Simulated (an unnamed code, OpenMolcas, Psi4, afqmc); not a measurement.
# How long does CCSDT(Q) take for GaNH3?

GaNH3 has 5 atoms, and is taken here as neutral and with spin multiplicity 2. A run at the CCSDT(Q)/cc-pVTZ level (115 basis functions) needed 19 s in the unnamed code, on one NVIDIA H100 GPU and 2 threads of an AMD EPYC 7R13 (Zen 3).

Neighbour distances: Ga–N 1.83 Å, Ga–H 1.59 Å, N–H 1.01 Å. The geometry need not be a minimum. Single points, run with the unnamed code. Settings: cc-pVTZ (115 functions).

| Method | Energy (hartree) | Correlation energy (hartree) | Wall time | Hardware | Notes |
| --- | --- | --- | --- | --- | --- |
| LDA | −1977.93630 | – | 1.3 s | 1 × NVIDIA H100 + 2 threads, AMD EPYC 7R13 (Zen 3) | unrestricted |
| PBE | −1981.07595 | – | 1.4 s | 1 × NVIDIA H100 + 2 threads, AMD EPYC 7R13 (Zen 3) | unrestricted |
| r²SCAN | −1981.39765 | – | 1.6 s | 1 × NVIDIA H100 + 2 threads, AMD EPYC 7R13 (Zen 3) | unrestricted |
| HF | −1979.48799 | – | 1.6 s | 1 thread, AMD EPYC 7R13 (Zen 3) | unrestricted |
| B3LYP | −1981.49462 | – | 1.3 s | 1 × NVIDIA H100 + 2 threads, AMD EPYC 7R13 (Zen 3) | unrestricted |
| PBE0 | −1981.11994 | – | 1.3 s | 1 × NVIDIA H100 + 2 threads, AMD EPYC 7R13 (Zen 3) | unrestricted |
| ωB97M-V | −1981.30600 | – | 3.8 s | 1 × NVIDIA H100 + 2 threads, AMD EPYC 7R13 (Zen 3) | unrestricted |
| PBE-QIDH | −1980.71921 | – | 5.5 s | 1 × NVIDIA H100 + 2 threads, AMD EPYC 7R13 (Zen 3) | 15 frozen orbitals; unrestricted |
| RPA@PBE | −1979.94270 | −0.49215 | 1.8 s | 1 × NVIDIA H100 + 2 threads, AMD EPYC 7R13 (Zen 3) | 15 frozen orbitals; unrestricted |
| SC-NEVPT2(3,3) | −1979.76585 | – | 1.9 s | 1 × NVIDIA H100 + 2 threads, AMD EPYC 7R13 (Zen 3) | frozen core; restricted open-shell |
| CCSD(T) | −1979.79878 | −0.31077 | 3.5 s | 1 × NVIDIA H100 + 2 threads, AMD EPYC 7R13 (Zen 3) | 15 frozen orbitals; unrestricted |
| CCSDT(Q) | −1979.79988 | −0.31186 | 19 s | 1 × NVIDIA H100 + 2 threads, AMD EPYC 7R13 (Zen 3) | 15 frozen orbitals; unrestricted |

No ratio to PBE is drawn for the higher levels, because of different settings or searches for a lower state. CCSDT(Q) lies 1.10 millihartree below CCSD(T).

Neighbour distances: Ga–N 1.83 Å, Ga–H 1.59 Å, N–H 1.01 Å. Single points, computed with Psi4 1.11. Settings: def2-TZVP (97 functions); unrestricted.

| Method | Energy (hartree) | Correlation energy (hartree) | Dipole (D) | Notes |
| --- | --- | --- | --- | --- |
| PBE | −1981.04208 | – | 1.14 |  |
| r²SCAN | −1981.36256 | – | 1.11 |  |
| HF | −1979.45105 | – | 0.83 | also forces |
| HSE06 | −1981.08702 | – | 1.00 |  |
| DSD-PBEP86 | −1980.49753 | – | – | 10 frozen orbitals; density fitting for correlation |
| MP2 | −1979.87033 | −0.41928 | – | 10 frozen orbitals |
| MP3 | −1979.86784 | −0.41679 | – | 10 frozen orbitals |
| CCSD | −1979.88040 | −0.42936 | – | 10 frozen orbitals |

MP2 gives 98 % of the correlation energy of CCSD.

Neighbour distances: Ga–N 1.83 Å, Ga–H 1.59 Å, N–H 1.01 Å. The geometry need not be a minimum. Single point, run with afqmc (an in-house AFQMC program). Settings: cc-pVDZ (56 functions); unrestricted; 11 correlated electrons; integrals made beforehand. AFQMC/HF (phaseless, with the HF trial state; statistical error 1.69 millihartree) result: energy −1979.65380 hartree.

Neighbour distances: Ga–N 1.83 Å, Ga–H 1.59 Å, N–H 1.01 Å. Single points, computed with OpenMolcas 26.06. Settings: def2-TZVP (97 functions); unrestricted. Hardware for each run: 1 thread of an Arm Neoverse V2.

| Method | Energy (hartree) | Dipole (D) | Notes |
| --- | --- | --- | --- |
| PBE | −1981.04208 | 1.14 | also forces |
| r²SCAN | −1981.36249 | 1.11 |  |
| HF | −1979.45105 | 0.83 | also forces |
| PBE0 | −1981.08457 | 1.00 | also forces |

With matching settings and hardware, PBE0 took about as long as PBE. No ratio to PBE is drawn for r²SCAN, since the runs differ in settings.

The CCSDT(Q)/cc-pVTZ run was launched with `dft run in.yaml --threads 2 --pin off --events-out ev --progress --plain --max-ram 16896MiB --backend cuda --devices 0, --max-vram 18GiB`.

Times are wall-clock times, each measured once on a host shared with other jobs, which makes it rough. Other jobs may have used the GPU too. The unnamed code was a development build of December 2026, and later builds may differ in speed. Unless noted, its times include a search for a lower state from other starts. The results hold for the settings shown, and need not be converged.
